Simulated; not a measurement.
# What HF and r²SCAN cost for C3H6N2O

C3H6N2O (SMILES CC=NNC=O) has 12 atoms, and is taken here as neutral and with spin multiplicity 1. A run at the r²SCAN-D4/def2-SVP level (114 basis functions) took 2.0 s, on 2 threads of an AMD EPYC 7R43 (Zen 3). Every run below took under ten seconds.

Neighbour distances include: C–O 1.21 Å, N–N 1.38 Å, C–N 1.27 to 1.35 Å, C–C 1.49 Å. Single points, computed with an electronic-structure code. Each one ran with 2 threads of an AMD EPYC 7R43 (Zen 3).
- r²SCAN-D4 (def2-SVP, 114 functions; no search from other starts): 2.0 s; energy −302.22499 hartree
- HF (STO-3G, 36 functions): 0.34 s; energy −296.93673 hartree

No cost ratio is given, since the runs differ in settings.

The r²SCAN-D4/def2-SVP run was launched with `dft run input.yaml --threads 2 --pin off --max-ram 4350MiB --events-out events.jsonl --progress --plain --runs-dir runs`.

Times are wall-clock times, each measured once on a shared host, where other jobs can slow it. The times of the program are those of a development build of December 2026. Unless noted, its times include a search for a lower state from other starts. Results belong to these settings; their convergence is not shown here.
